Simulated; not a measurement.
What PBE and CCSDT(Q) cost for GaAlPH

GaAlPH has 4 atoms, and is taken here as neutral and with spin multiplicity 5, which need not be its ground state. A run at the CCSDT(Q)/cc-pVDZ level (68 basis functions) needed 4.2 min, on 1 thread of an Intel Xeon at 2.5 GHz. Every run below took under five minutes.

Neighbour distances: Ga–Al 2.54 Å, Al–P 2.18 Å, P–H 1.43 Å. Single points, run with an electronic-structure code. Settings: unrestricted. Each run used 1 thread of an Intel Xeon at 2.5 GHz.

Method    Basis                      Energy (hartree)  Correlation energy (hartree)  Dipole (D)  Wall time  Notes
PBE       cc-pVDZ (68 functions)     −2508.50924       –                             –           7.0 s
revPBE    cc-pVDZ (68 functions)     −2508.84324       –                             –           7.0 s
r²SCAN    cc-pVDZ (68 functions)     −2509.02961       –                             0.93        17 s       also forces
HF        cc-pVDZ (68 functions)     −2506.38011       –                             –           17 s
B3LYP     cc-pVDZ (68 functions)     −2509.17395       –                             –           12 s
PBE0      cc-pVDZ (68 functions)     −2508.59918       –                             0.92        13 s       also forces
ωB97M-V   cc-pVDZ (68 functions)     −2508.93637       –                             1.50        48 s       also forces
B2PLYP    cc-pVDZ (68 functions)     −2508.41536       –                             –           15 s       24 frozen orbitals
RPA@PBE   cc-pVDZ (68 functions)     −2506.71139       −0.36905                      –           8.0 s      24 frozen orbitals
CCSD(T)   def2-mTZVP (83 functions)  −2506.61369       −0.20793                      –           67 s       24 frozen orbitals
CCSDT(Q)  cc-pVDZ (68 functions)     −2506.60912       −0.22901                      –           4.2 min    24 frozen orbitals

No ratio to PBE/cc-pVDZ is drawn for the higher levels, because of different settings or searches for a lower state.

The CCSDT(Q)/cc-pVDZ run was launched with:
    dft run in.yaml --threads 1 --pin off --events-out ev --progress --plain --max-ram 2393MiB

Each time is the wall time of a single run on a host shared with other jobs, which makes it rough. The times of the program are those of a development build of December 2026. Unless noted, its times include a search for a lower state from other starts. The results hold for the settings shown, and need not be converged.
